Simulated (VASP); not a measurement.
How long does r²SCAN take for Be2Al?

The system is a crystal of composition Be2Al. A run at the r²SCAN level (3 atoms, 9×9×9 k mesh) needed 50 s in VASP, with 1 MPI rank on an AMD EPYC (Zen 3). Every run below took under a minute.

Cell: 3 atoms, space group Fm-3m, edges of 3.354 Å, angles of 60°, 8.89 Å³ per atom. Single point, computed with VASP 6.6.1. Settings: plane waves to 660 eV with PAW (Al, Be); a 9×9×9 k mesh; no spin polarisation. r²SCAN took 50 s with 1 MPI rank on an AMD EPYC (Zen 3). Result: no gap, pressure 70.3 GPa.

The time of r²SCAN includes a first step with PBE, which took 12 s.

Another cell: 3 atoms, space group Fm-3m, edges of 3.467 Å, angles of 60°, 9.82 Å³ per atom. Single point, run with VASP 6.6.1. Settings: plane waves to 520 eV with PAW (Al, Be); a 6×6×6 k mesh; no spin polarisation. PBE took 7.2 s with 1 MPI rank on an Intel Xeon Platinum 8259CL (Cascade Lake). Result: no gap, pressure 44.6 GPa.

Each step of the r²SCAN run was launched with:
    mpirun -np 1 vasp_std > vasp.out

Each time is the wall time of a single run on a shared host, where other jobs can slow it. The results hold for the settings shown, and need not be converged.
